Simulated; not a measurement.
# CH5AlGeSi: results and run times by method

CH5AlGeSi has 9 atoms, and is taken here as neutral and with spin multiplicity 1. A run at the r²SCAN-D4/def2-SVP level (107 basis functions) needed 4.8 s, on 2 threads of an Intel Xeon at 2.5 GHz (Skylake/Cascade Lake).

Neighbour distances include: Ge–Si 2.42 Å, Al–Ge 2.58 Å, Ge–C 2.06 Å, Al–Si 2.45 Å. Single points, run with an electronic-structure code. Each one ran with 2 threads of an Intel Xeon at 2.5 GHz (Skylake/Cascade Lake).

| Method | Basis | Energy (hartree) | Wall time | Notes |
| --- | --- | --- | --- | --- |
| r²SCAN-D4 | def2-SVP (107 functions) | −2649.40619 | 4.8 s | no search from other starts |
| HF | STO-3G (46 functions) | −2616.54212 | 1.2 s |  |

No ratio is drawn from the two times, since the runs differ in settings.

The r²SCAN-D4/def2-SVP run was launched with `dft run input.yaml --threads 2 --pin off --max-ram 4350MiB --events-out events.jsonl --progress --plain --runs-dir runs`.

Each time is the wall time of a single run on a shared host, where other jobs can slow it. The times of the program are those of a development build of December 2026. Unless noted, its times include a search for a lower state from other starts. The results hold for the settings shown, and need not be converged.
